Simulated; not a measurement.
AsH2F at 12 levels of theory: results, times and hardware

AsH2F has 4 atoms, and is taken here as neutral and with spin multiplicity 3, which need not be its ground state. A run at the CCSDT(Q)/cc-pVDZ level (51 basis functions) took 32 s, on 1 thread of an Arm Neoverse V2.

Neighbour distances: As–F 1.75 Å, As–H 1.53 Å. Single points, computed with an electronic-structure code.

Method     Basis                       Energy (hartree)  Correlation energy (hartree)  Dipole (D)  Wall time  Hardware                                            Notes
PBE        cc-pVDZ (51 functions)      −2336.28710       –                             –           3.3 s      1 thread, Arm Neoverse V2                           unrestricted
r²SCAN     cc-pVDZ (51 functions)      −2336.66652       –                             1.68        6.5 s      1 thread, Arm Neoverse V2                           unrestricted; also forces
HF         cc-pVDZ (51 functions)      −2334.60513       –                             –           1.2 s      1 thread, Arm Neoverse V2                           unrestricted
B3LYP      cc-pVDZ (51 functions)      −2336.75757       –                             –           1.8 s      1 thread, Arm Neoverse V2                           unrestricted
CAM-B3LYP  cc-pVDZ (51 functions)      −2336.80891       –                             –           2.2 s      1 thread, Arm Neoverse V2                           unrestricted
r²SCAN0    cc-pVDZ (51 functions)      −2336.63777       –                             –           4.2 s      1 thread, Arm Neoverse V2                           unrestricted
B2PLYP     cc-pVDZ (51 functions)      −2336.21464       –                             –           2.4 s      1 thread, Arm Neoverse V2                           15 frozen orbitals; unrestricted
MP2        STO-3G (25 functions)       −2308.26539       −0.03352                      –           0.30 s     1 thread, Arm Neoverse V2                           15 frozen orbitals; restricted open-shell; no search from other starts; density fitting; also forces
RPA@PBE    cc-pVDZ (51 functions)      −2335.05684       −0.49416                      –           6.5 s      1 thread, Arm Neoverse V2                           15 frozen orbitals; unrestricted
CCSD(T)    cc-pVDZ (51 functions)      −2334.92488       −0.31974                      –           3.3 s      1 thread, Arm Neoverse V2                           15 frozen orbitals; unrestricted
CCSD(T)    def2-TZVPP (107 functions)  −2335.11172       −0.42300                      –           9.5 s      1 × NVIDIA H100 + 2 threads, AMD EPYC 7R13 (Zen 3)  15 frozen orbitals; restricted open-shell
CCSDT      cc-pVDZ (51 functions)      −2334.92589       −0.32075                      –           27 s       1 thread, Arm Neoverse V2                           15 frozen orbitals; unrestricted
CCSDT(Q)   cc-pVDZ (51 functions)      −2334.92664       −0.32150                      –           32 s       1 thread, Arm Neoverse V2                           15 frozen orbitals; unrestricted

No ratio to PBE/cc-pVDZ is drawn for the higher levels, because of different hardware or settings or searches for a lower state. CCSDT(Q)/cc-pVDZ lies 1.76 millihartree below CCSD(T)/cc-pVDZ.

The CCSDT(Q)/cc-pVDZ run was launched with:
    dft run in.yaml --threads 1 --pin off --events-out ev --progress --plain --max-ram 2393MiB

Times are wall-clock times, each measured once on a host shared with other jobs, which makes it rough. Other jobs may have used the GPU too. The program was a development build of December 2026, and later builds may differ in speed. Unless noted, its times include a search for a lower state from other starts. The results hold for the settings shown, and need not be converged.
